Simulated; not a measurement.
# Timings for CdSnSe3: PBE and r²SCAN

The system is a crystal of composition CdSnSe3. A run at the r²SCAN level (10 atoms, 6×6×6 k mesh) finished in 56 s, on 1 thread of an Intel Xeon 6975P-C (Granite Rapids). Every run below took under five minutes.

Cell: 10 atoms, space group R-3c, edges of 7.924 Å, angles of 52.8°, 29.20 Å³ per atom. Single points with forces and stress, computed with an electronic-structure code. Settings: a 6×6×6 k mesh; no spin polarisation. Each one ran with 1 thread of an Intel Xeon 6975P-C (Granite Rapids).

| Method | Basis | Gap (eV) | Pressure (GPa) | Largest force (eV/Å) | Wall time | Notes |
| --- | --- | --- | --- | --- | --- | --- |
| PBE | PAW, 420 eV | none | 0.0 | 0.004 | 3.3 min | also bands on a path, DOS, Bader charges, populations and fields on a grid |
| r²SCAN | PAW, 500 eV | 0.23 | −1.7 | 0.259 | 56 s |  |

No ratio is drawn from the two times, since the runs differ in settings.

The r²SCAN run was launched with `dft run input.yaml --threads 1 --pin off --max-ram 2560MiB --backend cpu --events-out ev --progress --plain --runs-dir out`.

Times are wall-clock times, each measured once on a shared host, where other jobs can slow it. The program was a development build of December 2026, and later builds may differ in speed. Gaps are read on the k mesh, which can miss the band edges. Results belong to these settings; their convergence is not shown here.
